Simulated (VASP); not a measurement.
# How long does r²SCAN take for LaTeCl?

The system is a slab of composition LaTeCl. A run at the r²SCAN level (3 atoms, 9×9×1 k mesh) finished in 12 min in VASP, with 1 MPI rank on an Intel Xeon.

Cell: 3 atoms, edges of 4.268, 4.268 and 32.000 Å, angles of 90°, 90° and 120°. Single points with forces and stress, run with VASP 6.6.1. Settings: a 9×9×1 k mesh; no spin polarisation.
- PBE-D3(BJ) (plane waves to 400 eV with PAW (Cl, La, Te); also fields on a grid): 3.1 min with 1 MPI rank on an Intel Xeon Platinum 8481C (Sapphire Rapids); gap 1.68 eV, largest force 0.002 eV/Å
- revPBE-D3(BJ) (plane waves to 400 eV with PAW (Cl, La, Te)): 2.9 min with 1 MPI rank on an Intel Xeon Platinum 8375C (Ice Lake); gap 1.75 eV, largest force 0.073 eV/Å
- r²SCAN (plane waves to 440 eV with PAW (Cl, La, Te)): 12 min with 1 MPI rank on an Intel Xeon; gap 1.94 eV, largest force 0.063 eV/Å

No ratio to PBE-D3(BJ) is drawn for r²SCAN, since the runs differ in hardware and settings. The time of r²SCAN includes a first step with PBE, which took 2.8 min.

Each step of the r²SCAN run was launched with `mpirun -np 1 vasp_std > vasp.out`.

Times are wall-clock times, each measured once on a shared host, where other jobs can slow it. Gaps lie between the cell's highest filled and lowest empty level on the k mesh. The results hold for the settings shown, and need not be converged.
